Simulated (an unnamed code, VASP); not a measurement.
# NbSnSb3: results and run times by method

The system is a crystal of composition NbSnSb3. A relaxation of cell and atoms at the r²SCAN+rVV10 level (5 atoms, 4×4×4 k mesh) took 1.7 min in the unnamed code, on 2 threads of an Intel Xeon at 2.5 GHz (Skylake/Cascade Lake).

Starting cell: 5 atoms, space group Pm-3m, edges of 5.370 Å, angles of 90°, 30.98 Å³ per atom. Relaxation of cell and atoms, computed with the unnamed code. Settings: plane waves to 500 eV with PAW; a 4×4×4 k mesh; no spin polarisation. r²SCAN+rVV10 took 1.7 min on 2 threads of an Intel Xeon at 2.5 GHz (Skylake/Cascade Lake). Result: relaxed volume 31.58 Å³/atom, no gap.

Another cell: 5 atoms, space group Pm-3m, edges of 5.533 Å, angles of 90°, 33.87 Å³ per atom. Single point with populations and fields on a grid, computed with VASP 6.6.1. Settings: plane waves to 500 eV with PAW (Nb_sv, Sb, Sn_d); an 8×8×8 k mesh; spin-polarised; PBE. Result: no gap, pressure −0.1 GPa, net moment 3.33 μB.

The r²SCAN+rVV10 run was launched with `dft run input.yaml --threads 2 --pin off --max-ram 2211MiB --backend cpu --events-out ev --progress --plain --runs-dir out`.

Times are wall-clock times, each measured once on a shared host, where other jobs can slow it. The unnamed code was a development build of December 2026, and later builds may differ in speed. The results hold for the settings shown, and need not be converged.
